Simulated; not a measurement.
MnH2S2: results and run times by method

MnH2S2 has 5 atoms, and is taken here as neutral and with spin multiplicity 4, which need not be its ground state. A run at the RPA@PBE/def2-TZVP level (131 basis functions) took 4.6 s, on 2 threads of an Intel Xeon 6975P-C (Granite Rapids), building on an earlier run.

Neighbour distances: Mn–S 2.17 to 2.18 Å, S–H 1.37 Å. Single points, computed with an electronic-structure code. Settings: def2-TZVP (131 functions); unrestricted; no search from other starts; started from an earlier run. Hardware for each run: 2 threads of an Intel Xeon 6975P-C (Granite Rapids).

Method     Energy (hartree)  Correlation energy (hartree)  Wall time  Notes
PBE-D4     −1948.07862       –                             5.5 s
revPBE-D4  −1948.41773       –                             4.5 s
B97M-V     −1948.16803       –                             23 s
r²SCAN-D4  −1948.57157       –                             11 s
HF         −1946.06209       –                             5.5 s
B3LYP-D4   −1948.71096       –                             9.5 s
HSE06-D4   −1948.12349       –                             9.0 s
PBE0-D4    −1948.14527       –                             9.5 s
PBE-QIDH   −1947.79168       –                             26 s       15 frozen orbitals
MP2        −1946.79119       −0.72910                      6.5 s      15 frozen orbitals
RPA@PBE    −1947.20005       −1.28299                      4.6 s      15 frozen orbitals

No ratio to PBE-D4 is drawn for the higher levels, because of a start from an earlier run. ⟨S²⟩ of the unrestricted determinant reaches 4.74, against 3.75 for a pure spin state.

The RPA@PBE run was launched with:
    dft run in.yaml --threads 2 --pin off --events-out ev --progress --plain --max-ram 4352MiB

Each time is the wall time of a single run on a host shared with other jobs, which makes it rough. The times of the program are those of a development build of December 2026. Results belong to these settings; their convergence is not shown here.
